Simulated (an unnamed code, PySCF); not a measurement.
Timings for Si2NH4ClF2: r²SCAN, MP2 and more

Si2NH4ClF2 (SMILES F[Si](F)(Cl)N[SiH3]) has 10 atoms, and is taken here as neutral and with spin multiplicity 1. A run at the MP2/def2-TZVPP level (275 basis functions) finished in 9.6 s in the unnamed code, on 2 threads of an Arm Neoverse V2.

Neighbour distances include: Si–Cl 2.03 Å, Si–F 1.61 Å, Si–N 1.69 to 1.76 Å, Si–H 1.49 Å. Single points, computed with the unnamed code. Each run used 2 threads of an Arm Neoverse V2.

Method   Basis                       Energy (hartree)  Correlation energy (hartree)  Wall time  Notes
MP2      def2-TZVPP (275 functions)  −1294.57233       −1.13343                      9.6 s      18 frozen orbitals
CCSD(T)  def2-SVP (116 functions)    −1293.65325       −0.92071                      17 s       18 frozen orbitals

No ratio is drawn from the two times, since the runs differ in settings.

Neighbour distances include: Si–Cl 2.03 Å, Si–F 1.61 Å, Si–N 1.69 to 1.76 Å, Si–H 1.49 Å. NMR calculation with field gradients and fields on a grid, run with PySCF 2.14.0 (with in-house routines). Settings: pcSseg-2 (293 functions); density fitting; PBE0. Result: mean H shielding 27.43 ppm, HOMO–LUMO gap 8.10 eV.

Another geometry was used too. Neighbour distances include: Si–Cl 1.98 Å, Si–F 1.60 Å, Si–N 1.70 to 1.75 Å, Si–H 1.46 Å. Single point, run with the unnamed code. Settings: def2-SVP (116 functions); no search from other starts. r²SCAN-D4 took 3.0 s on 2 threads of an Arm Neoverse V2. Result: energy −1295.53603 hartree, HOMO–LUMO gap 6.89 eV.

The MP2/def2-TZVPP run was launched with:
    dft run input.yaml --threads 2 --pin off --max-ram 4350MiB --events-out events.jsonl --progress --plain --runs-dir runs

Times are wall-clock times, each measured once on a host shared with other jobs, which makes it rough. The unnamed code was a development build of December 2026, and later builds may differ in speed. Unless noted, its times include a search for a lower state from other starts. Results belong to these settings; their convergence is not shown here.
